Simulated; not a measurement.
What HF and r²SCAN cost for CH5FGe2

CH5FGe2 (SMILES [CH3][GeH2][Ge][F]) has 9 atoms, and is taken here as neutral and with spin multiplicity 3, which need not be its ground state. A run at the r²SCAN-D4/def2-SVP level (117 basis functions) needed 8.4 s, on 2 threads of an Arm Neoverse N1. Every run below took under ten seconds.

Neighbour distances include: Ge–Ge 2.54 Å, Ge–F 1.85 Å, Ge–C 1.99 Å, Ge–H 1.55 Å. Single points, run with an electronic-structure code. Settings: unrestricted. Hardware for each run: 2 threads of an Arm Neoverse N1.

Method     Basis                     Energy (hartree)  Wall time  Notes
r²SCAN-D4  def2-SVP (117 functions)  −4294.21991       8.4 s      no search from other starts
HF         STO-3G (51 functions)     −4241.80661       1.4 s

No ratio is drawn from the two times, since the runs differ in settings.

The r²SCAN-D4/def2-SVP run was launched with:
    dft run input.yaml --threads 2 --pin off --max-ram 4350MiB --events-out events.jsonl --progress --plain --runs-dir runs

Times are wall-clock times, each measured once on a shared host, where other jobs can slow it. The times of the program are those of a development build of December 2026. Unless noted, its times include a search for a lower state from other starts. Results belong to these settings; their convergence is not shown here.
